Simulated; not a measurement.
GeNHOBrF at 2 levels of theory: results, times and hardware

GeNHOBrF (SMILES [O-][NH+]=[Ge]([F])[Br]) has 6 atoms, and is taken here as neutral and with spin multiplicity 3, which need not be its ground state. A run at the PBE0/def2-TZVPD level (237 basis functions) finished in 23 s, on 2 threads of an Arm Neoverse V1. Every run below took under a minute.

Neighbour distances include: Ge–Br 2.48 Å, Ge–F 1.78 Å, Ge–N 2.24 Å, N–O 1.20 Å. Single point, run with an electronic-structure code. Settings: def2-TZVPD (237 functions); unrestricted. PBE0 took 23 s on 2 threads of an Arm Neoverse V1. Result: energy −4880.85280 hartree.

Another geometry was used too. Neighbour distances include: Ge–Br 2.37 Å, Ge–F 1.80 Å, Ge–N 2.10 Å, N–O 1.22 Å. Single point, run with an electronic-structure code. Settings: def2-SVP (111 functions); unrestricted; no search from other starts. r²SCAN-D4 took 4.8 s on 2 threads of an Arm Neoverse V1. Result: energy −4880.68306 hartree.

The PBE0/def2-TZVPD run was launched with:
    dft run input.yaml --threads 2 --pin off --max-ram 4350MiB --events-out events.jsonl --progress --plain --runs-dir runs

Each time is the wall time of a single run on a shared host, where other jobs can slow it. The program was a development build of December 2026, and later builds may differ in speed. Unless noted, its times include a search for a lower state from other starts. The results hold for the settings shown, and need not be converged.
